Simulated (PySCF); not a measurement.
# What OLYP and PBE0 cost for C6H5ClO2

C6H5ClO2 (SMILES Oc1cc(O)cc(Cl)c1) has 14 atoms, and is taken here as neutral and with spin multiplicity 1. An NMR calculation at the PBE0/pcSseg-1 level (185 basis functions) took 57 s in PySCF, on 1 thread of an AMD EPYC. Every run below took under five minutes.

Neighbour distances include: C–Cl 1.73 Å, C–O 1.35 Å, C–C 1.38 to 1.39 Å, O–H 0.97 Å. NMR calculations, computed with PySCF 2.14.0 (with in-house routines). Settings: pcSseg-1 (185 functions); density fitting. Hardware for each run: 1 thread of an AMD EPYC.
- OLYP: 2.1 min; mean C shielding 56.7 ppm, mean H shielding 26.40 ppm, HOMO–LUMO gap 4.49 eV
- PBE0: 57 s; mean C shielding 53.1 ppm, mean H shielding 26.18 ppm, HOMO–LUMO gap 6.40 eV

With matching settings and hardware, PBE0 took about 0.46 times as long as OLYP. A ratio under one can come from fewer iterations or a quieter host.

Times are wall-clock times, each measured once on a shared host, where other jobs can slow it. Results belong to these settings; their convergence is not shown here.
